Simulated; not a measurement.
# What PBE and PBE0 cost for Mg3H3

Mg3H3 has 6 atoms, and is taken here with a charge of +1 and with spin multiplicity 3, which need not be its ground state. A run at the PBE0-D4/def2-TZVP level (114 basis functions) took 1.6 s, on 4 threads of an Arm Neoverse V2. Every run below took under ten seconds.

Neighbour distances: Mg–Mg 2.80 to 3.01 Å, Mg–H 1.72 to 1.91 Å. Single points, computed with an electronic-structure code. Settings: def2-TZVP (114 functions); unrestricted; no search from other starts. Each run used 4 threads of an Arm Neoverse V2.
- PBE-D4 (started from an earlier run): 1.1 s; energy −601.32591 hartree
- r²SCAN-D4 (started from an earlier run): 2.5 s; energy −601.62329 hartree
- PBE0-D4: 1.6 s; energy −601.38262 hartree

No ratio to PBE-D4 is drawn for r²SCAN-D4 or PBE0-D4, because of different settings or a start from an earlier run.

The PBE0-D4 run was launched with `dft run in.yaml --threads 4 --pin off --events-out ev --progress --plain --max-ram 3916MiB`.

Times are wall-clock times, each measured once on a host shared with other jobs, which makes it rough. The program was a development build of December 2026, and later builds may differ in speed. The results hold for the settings shown, and need not be converged.
